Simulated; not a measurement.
C4H9BrGe at 4 levels of theory: results, times and hardware

C4H9BrGe (SMILES [Br][GeH2][CH]1CCC1) has 15 atoms, and is taken here as neutral and with spin multiplicity 1. A run at the CCSD(T)/def2-SVP level (165 basis functions) needed 69 s, on 4 threads of an Arm Neoverse V2. Every run below took under five minutes.

Neighbour distances include: Ge–Br 2.35 Å, Ge–C 1.97 Å, C–C 1.55 to 1.56 Å, Ge–H 1.54 Å. Single points, run with an electronic-structure code. Each one ran with 4 threads of an Arm Neoverse V2.

Method   Basis                       Energy (hartree)  Correlation energy (hartree)  HOMO–LUMO gap (eV)  Dipole (D)  Wall time  Notes
PBE0     def2-SVPD (231 functions)   −4807.59451       –                             7.25                2.71        7.8 s      also forces
MP2      def2-TZVPP (346 functions)  −4805.78238       −1.21562                      –                   –           12 s       22 frozen orbitals
CCSD(T)  def2-SVP (165 functions)    −4804.92449       −1.10585                      –                   –           69 s       22 frozen orbitals

No ratio to PBE0/def2-SVPD is drawn for MP2/def2-TZVPP or CCSD(T)/def2-SVP, since the runs differ in settings.

Another geometry was used too. Neighbour distances include: Ge–Br 2.28 Å, Ge–C 1.99 Å, C–C 1.54 Å, Ge–H 1.52 Å. Single point, computed with an electronic-structure code. Settings: def2-SVP (165 functions); no search from other starts. r²SCAN-D4 took 2.8 s on 4 threads of an Arm Neoverse V2. Result: energy −4808.21463 hartree.

The CCSD(T)/def2-SVP run was launched with:
    dft run input.yaml --threads 4 --pin off --max-ram 7830MiB --events-out events.jsonl --progress --plain --runs-dir runs

Times are wall-clock times, each measured once on a shared host, where other jobs can slow it. The program was a development build of December 2026, and later builds may differ in speed. Unless noted, its times include a search for a lower state from other starts. Results belong to these settings; their convergence is not shown here.
